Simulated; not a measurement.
# C3H6O2Se: results and run times by method

C3H6O2Se (SMILES CC([SeH])C(=O)O) has 12 atoms, and is taken here as neutral and with spin multiplicity 1. A run at the CCSD(T)/def2-SVP level (132 basis functions) needed 23 s, on 4 threads of an Arm Neoverse V1.

Neighbour distances include: C–Se 1.98 Å, C–O 1.20 to 1.34 Å, C–C 1.51 Å, Se–H 1.47 Å. Single points, run with an electronic-structure code. Hardware for each run: 4 threads of an Arm Neoverse V1.
- MP2 (def2-TZVPP, 287 functions; 14 frozen orbitals): 6.6 s; energy −2668.03880 hartree, correlation energy −1.24387 hartree
- CCSD(T) (def2-SVP, 132 functions; 14 frozen orbitals): 23 s; energy −2667.26846 hartree, correlation energy −1.08458 hartree

No cost ratio is given, since the runs differ in settings.

Another geometry was used too. Neighbour distances include: C–Se 2.01 Å, C–O 1.20 to 1.34 Å, C–C 1.50 to 1.51 Å, Se–H 1.45 Å. Single point, run with an electronic-structure code. Settings: def2-SVP (132 functions); no search from other starts. r²SCAN-D4 took 1.8 s on 4 threads of an Arm Neoverse V1. Result: energy −2669.30802 hartree.

The CCSD(T)/def2-SVP run was launched with `dft run input.yaml --threads 4 --pin off --max-ram 7830MiB --events-out events.jsonl --progress --plain --runs-dir runs`.

Times are wall-clock times, each measured once on a shared host, where other jobs can slow it. The times of the program are those of a development build of December 2026. Unless noted, its times include a search for a lower state from other starts. Results belong to these settings; their convergence is not shown here.
